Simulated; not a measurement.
Timings for CuGe128: PBEsol and HSE06

The system is a supercell of composition CuGe128 with a charge of +1 per cell. A run at the HSE06 level (129 atoms, 1×1×1 shifted k mesh) took 4.2 min, on one NVIDIA GB200 GPU and 8 threads of an Arm Neoverse V2. Every run below took under five minutes.

Cell: 129 atoms, edges of 16.053 Å, angles of 60°, 22.68 Å³ per atom. Single point with forces, populations and analysis of states, computed with an electronic-structure code. Settings: plane waves to 420 eV with PAW; a 1×1×1 shifted k mesh; no spin polarisation; symmetry off. HSE06 took 4.2 min on one NVIDIA GB200 GPU and 8 threads of an Arm Neoverse V2. Result: largest force 0.209 eV/Å.

At one k point in this cell, the results of HSE06 may be off.

Starting cell: 129 atoms, edges of 16.053 Å, angles of 60°, 22.68 Å³ per atom. Its atoms' positions may differ from those above. Relaxation of the atoms, computed with an electronic-structure code. Further output: populations. Settings: plane waves to 420 eV with PAW; a 1×1×1 shifted k mesh; no spin polarisation; symmetry off. PBEsol took 14 s on one NVIDIA GB200 GPU and 8 threads of an Arm Neoverse V2. Result: gap 0.13 eV.

The HSE06 run was launched with:
    dft run in.yaml --threads 8 --pin off --max-ram 118750MiB --runs-dir r --events-out ev --progress --plain --backend cuda --devices 0, --max-vram 170GiB

Times are wall-clock times, each measured once on a host shared with other jobs, which makes it rough. Other jobs may have used the GPU too. The program was a development build of December 2026, and later builds may differ in speed. Gaps lie between the cell's highest filled and lowest empty level on the k mesh. The results hold for the settings shown, and need not be converged.
